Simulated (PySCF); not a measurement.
# C4H6FNO: results and run times by method

C4H6FNO (SMILES COC(C)(F)C#N) has 13 atoms, and is taken here as neutral and with spin multiplicity 1. An NMR calculation at the PBE0/pcSseg-1 level (149 basis functions) took 12 s in PySCF, on 1 thread of an Intel Xeon 6975P-C (Granite Rapids).

Neighbour distances include: C–F 1.40 Å, C–O 1.37 to 1.42 Å, C–N 1.14 Å, C–C 1.47 to 1.53 Å. NMR calculations, run with PySCF 2.14.0 (with in-house routines). Settings: density fitting. Each one ran with 1 thread of an Intel Xeon 6975P-C (Granite Rapids).

| Method | Basis | Mean C shielding (ppm) | Mean H shielding (ppm) | HOMO–LUMO gap (eV) | Wall time | Notes |
| --- | --- | --- | --- | --- | --- | --- |
| revPBE | def2-SVPD (194 functions) | 118.8 | 29.00 | 6.32 | 21 s |  |
| PBE0 | pcSseg-1 (149 functions) | 108.5 | 28.84 | 9.12 | 12 s | also field gradients |

No ratio is drawn from the two times, since the runs differ in settings.

Each time is the wall time of a single run on a shared host, where other jobs can slow it. Results belong to these settings; their convergence is not shown here.
